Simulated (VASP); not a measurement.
# The cost of calculations on ThB6

The system is a periodic cell of composition ThB6. A run at the r²SCAN level (7 atoms, 5×5×5 k mesh) finished in 7.3 min in VASP, with 1 MPI rank on an AMD EPYC (Zen 5). Every run below took under ten minutes.

Cell: 7 atoms, space group P1, edges of 4.205, 4.198 and 4.165 Å, angles of 89.4°, 91.2° and 92.2°, 10.49 Å³ per atom. Single points with forces and stress, computed with VASP 6.6.1. Settings: no spin polarisation. Hardware for each run: 1 MPI rank on an AMD EPYC (Zen 5).

| Method | Basis | k mesh | Gap (eV) | Pressure (GPa) | Largest force (eV/Å) | Wall time |
| --- | --- | --- | --- | --- | --- | --- |
| revPBE | PAW (B, Th), 500 eV | 4×4×4 shifted | none | −5.5 | 2.004 | 44 s |
| r²SCAN | PAW (B, Th), 800 eV | 5×5×5 | none | −8.6 | 1.926 | 7.3 min |

No cost ratio is given, since the runs differ in settings. The forces show that the atoms are well away from equilibrium. The time of r²SCAN includes a first step with PBE, which took 2.7 min.

Each step of the r²SCAN run was launched with `mpirun -np 1 vasp_std > vasp.out`.

Each time is the wall time of a single run on a host shared with other jobs, which makes it rough. The results hold for the settings shown, and need not be converged.
